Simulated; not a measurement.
# NbN3H6S: results and run times by method

NbN3H6S (SMILES [NH2][Nb]([NH2])([NH2])=[S]) has 11 atoms, and is taken here as neutral and with spin multiplicity 3, which need not be its ground state. A run at the CCSD(T)/def2-SVP level (121 basis functions) took 3.2 min, on 2 threads of an Arm Neoverse V1. Every run below took under five minutes.

Neighbour distances: Nb–S 2.40 Å, Nb–N 1.97 Å, N–H 1.02 Å. Single points, computed with an electronic-structure code. Settings: unrestricted; core potential. Each one ran with 2 threads of an Arm Neoverse V1.

| Method | Basis | Energy (hartree) | Correlation energy (hartree) | Wall time | Notes |
| --- | --- | --- | --- | --- | --- |
| MP2 | def2-TZVPP (275 functions) | −622.16510 | −1.22799 | 80 s | 8 frozen orbitals |
| CCSD(T) | def2-SVP (121 functions) | −621.57201 | −0.99321 | 3.2 min | 8 frozen orbitals |

No cost ratio is given, since the runs differ in settings.

Another geometry was used too. Neighbour distances: Nb–S 2.16 Å, Nb–N 1.97 Å, N–H 1.02 Å. Single point, run with an electronic-structure code. Settings: def2-TZVPD (251 functions); unrestricted; core potential. PBE0 took 4.6 min on 2 threads of an Arm Neoverse V1. Result: energy −622.82053 hartree.

The CCSD(T)/def2-SVP run was launched with `dft run input.yaml --threads 2 --pin off --max-ram 5220MiB --events-out events.jsonl --progress --plain --runs-dir runs`.

Each time is the wall time of a single run on a shared host, where other jobs can slow it. The program was a development build of December 2026, and later builds may differ in speed. Unless noted, its times include a search for a lower state from other starts. The results hold for the settings shown, and need not be converged.
